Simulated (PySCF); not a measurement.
# What mPW1PW91 and B3LYP cost for C6H5FOS2

C6H5FOS2 (SMILES CSc1cc(=S)cc(F)o1) has 15 atoms, and is taken here as neutral and with spin multiplicity 1. A run at the B3LYP/def2-SVP level (173 basis functions) needed 20 s in PySCF, on 1 thread of an Arm Neoverse N1. Every run below took under a minute.

Neighbour distances include: C–S 1.65 to 1.82 Å, C–F 1.33 Å, C–O 1.34 to 1.36 Å, C–C 1.34 to 1.44 Å. NMR calculation, computed with PySCF 2.14.0 (with in-house routines). Settings: pcSseg-1 (209 functions); density fitting; continuum solvent, acetonitrile. mPW1PW91 took 54 s on 1 thread of an Arm Neoverse N1. Result: mean C shielding 50.8 ppm, mean H shielding 27.22 ppm, HOMO–LUMO gap 4.31 eV.

The geometry is the same as above. Single point, run with PySCF 2.14.0 (with in-house routines). Settings: def2-SVP (173 functions); density fitting; continuum solvent, acetonitrile. B3LYP took 20 s on 1 thread of an Arm Neoverse N1. Result: energy −1202.54614 hartree, HOMO–LUMO gap 3.83 eV, dipole 8.00 D.

Each time is the wall time of a single run on a shared host, where other jobs can slow it. Results belong to these settings; their convergence is not shown here.
